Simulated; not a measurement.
Timings for CrSn2: PBE and r²SCAN

The system is a crystal of composition CrSn2. A relaxation of cell and atoms at the r²SCAN level (6 atoms, 4×4×4 k mesh) finished in 3.4 min, on 1 thread of an Arm Neoverse V2. Every run below took under five minutes.

Starting cell: 6 atoms, space group Fd-3m, edges of 5.789 Å, angles of 60°, 22.86 Å³ per atom. Relaxations of cell and atoms, computed with an electronic-structure code. Settings: a 4×4×4 k mesh; no spin polarisation.

Method  Basis        Relaxed volume (Å³/atom)  Gap (eV)  Wall time  Hardware
PBE     PAW, 420 eV  61.73                     none      3.1 min    1 thread, Arm Neoverse N1
r²SCAN  PAW, 500 eV  59.77                     none      3.4 min    1 thread, Arm Neoverse V2

No cost ratio is given, since the runs differ in hardware and settings.

The r²SCAN run was launched with:
    dft run input.yaml --threads 1 --pin off --max-ram 3072MiB --backend cpu --events-out ev --progress --plain --runs-dir out

Each time is the wall time of a single run on a host shared with other jobs, which makes it rough. The times of the program are those of a development build of December 2026. Results belong to these settings; their convergence is not shown here.
